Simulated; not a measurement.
# Be3S3: results and run times by method

Be3S3 has 6 atoms, and is taken here as neutral and with spin multiplicity 3, which need not be its ground state. A run at the PBE0-D4/def2-TZVP level (168 basis functions) finished in 14 s, on 4 threads of an Arm Neoverse V1.

Neighbour distances: Be–S 1.92 Å. Single points, computed with an electronic-structure code. Settings: def2-TZVP (168 functions); unrestricted; no search from other starts. Hardware for each run: 4 threads of an Arm Neoverse V1.

| Method | Energy (hartree) | Wall time | Notes |
| --- | --- | --- | --- |
| PBE-D4 | −1238.40664 | 3.0 s | started from an earlier run |
| r²SCAN-D4 | −1238.89523 | 8.5 s | started from an earlier run |
| PBE0-D4 | −1238.50442 | 14 s |  |

No ratio to PBE-D4 is drawn for r²SCAN-D4 or PBE0-D4, because of different settings or a start from an earlier run.

The PBE0-D4 run was launched with `dft run in.yaml --threads 4 --pin off --events-out ev --progress --plain --max-ram 3916MiB`.

Each time is the wall time of a single run on a shared host, where other jobs can slow it. The program was a development build of December 2026, and later builds may differ in speed. The results hold for the settings shown, and need not be converged.
